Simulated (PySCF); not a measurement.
# C6H5N3: results and run times by method

C6H5N3 (SMILES N#Cc1ccnc(N)c1) has 14 atoms, and is taken here as neutral and with spin multiplicity 1. An NMR calculation at the PBE0/pcSseg-2 level (394 basis functions) needed 31 s in PySCF, on 2 threads of an AMD EPYC 9R45 (Zen 5).

Neighbour distances: C–N 1.15 to 1.36 Å, C–C 1.38 to 1.43 Å, N–H 1.00 to 1.01 Å, C–H 1.08 to 1.09 Å. NMR calculations, computed with PySCF 2.14.0 (with in-house routines). Settings: pcSseg-2 (394 functions); density fitting. Each run used 2 threads of an AMD EPYC 9R45 (Zen 5).

| Method | Mean C shielding (ppm) | Mean H shielding (ppm) | HOMO–LUMO gap (eV) | Wall time | Notes |
| --- | --- | --- | --- | --- | --- |
| KT3 | 56.8 | 25.66 | 3.24 | 38 s |  |
| B97-2 | 50.1 | 25.49 | 4.75 | 28 s |  |
| PBE0 | 48.1 | 25.33 | 5.02 | 31 s | also field gradients |
| ωB97X-D | 46.4 | 25.43 | 8.46 | 38 s |  |

On like hardware and at like settings, ωB97X-D took about as long as KT3. No ratio to KT3 is drawn for PBE0, since the runs differ in settings.

Each time is the wall time of a single run on a host shared with other jobs, which makes it rough. Results belong to these settings; their convergence is not shown here.
